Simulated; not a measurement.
# The cost of calculations on Mn2O

Mn2O has 3 atoms, and is taken here with a charge of +1 and with spin multiplicity 2. A run at the RPA@PBE/def2-TZVP level (121 basis functions) took 6.0 s, on 4 threads of an Intel Xeon at 2.5 GHz, building on an earlier run. Every run below took under a minute.

Neighbour distances: Mn–O 1.71 to 1.92 Å. Single points, computed with an electronic-structure code. Settings: unrestricted; no search from other starts. Hardware for each run: 4 threads of an Intel Xeon at 2.5 GHz.

| Method | Basis | Energy (hartree) | Correlation energy (hartree) | Wall time | Notes |
| --- | --- | --- | --- | --- | --- |
| PBE-D4 | def2-TZVP (121 functions) | −2376.50429 | – | 6.5 s | started from an earlier run |
| B97M-V | def2-TZVP (121 functions) | −2376.50002 | – | 9.6 s | started from an earlier run |
| r²SCAN-D4 | def2-TZVP (121 functions) | −2376.98629 | – | 5.5 s | started from an earlier run |
| HF | 6-31G (63 functions) | −2373.76947 | – | 10 s |  |
| B3LYP-D4 | def2-TZVP (121 functions) | −2377.10112 | – | 4.7 s | started from an earlier run |
| CAM-B3LYP-D4 | def2-TZVP (121 functions) | −2377.13713 | – | 5.5 s | started from an earlier run |
| HSE06-D4 | def2-TZVP (121 functions) | −2376.52971 | – | 5.5 s | started from an earlier run |
| B2PLYP | def2-TZVP (121 functions) | −2376.60366 | – | 6.0 s | 11 frozen orbitals; started from an earlier run |
| RPA@PBE | def2-TZVP (121 functions) | −2375.71323 | −1.50188 | 6.0 s | 11 frozen orbitals; started from an earlier run |

No ratio to PBE-D4/def2-TZVP is drawn for the higher levels, because of a start from an earlier run. ⟨S²⟩ of the unrestricted determinant reaches 5.75, against 0.75 for a pure spin state.

The RPA@PBE/def2-TZVP run was launched with `dft run in.yaml --threads 4 --pin off --events-out ev --progress --plain --max-ram 3916MiB`.

Times are wall-clock times, each measured once on a shared host, where other jobs can slow it. The times of the program are those of a development build of December 2026. Results belong to these settings; their convergence is not shown here.
